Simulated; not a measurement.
# C2HBS at 2 levels of theory: results, times and hardware

C2HBS (SMILES [CH+]=[B-]=C=S) has 5 atoms, and is taken here as neutral and with spin multiplicity 1. A run at the r²SCAN-D4/def2-SVP level (65 basis functions) finished in 0.85 s, on 2 threads of an Arm Neoverse V1. Every run below took under ten seconds.

Neighbour distances: C–S 1.55 Å, B–C 1.35 to 1.41 Å, C–H 1.06 Å. Single points, computed with an electronic-structure code. Each run used 2 threads of an Arm Neoverse V1.

| Method | Basis | Energy (hartree) | Wall time | Notes |
| --- | --- | --- | --- | --- |
| r²SCAN-D4 | def2-SVP (65 functions) | −499.43966 | 0.85 s | no search from other starts |
| HF | STO-3G (25 functions) | −492.71742 | 0.12 s |  |

No cost ratio is given, since the runs differ in settings.

The r²SCAN-D4/def2-SVP run was launched with `dft run input.yaml --threads 2 --pin off --max-ram 4350MiB --events-out events.jsonl --progress --plain --runs-dir runs`.

Times are wall-clock times, each measured once on a host shared with other jobs, which makes it rough. The program was a development build of December 2026, and later builds may differ in speed. Unless noted, its times include a search for a lower state from other starts. The results hold for the settings shown, and need not be converged.
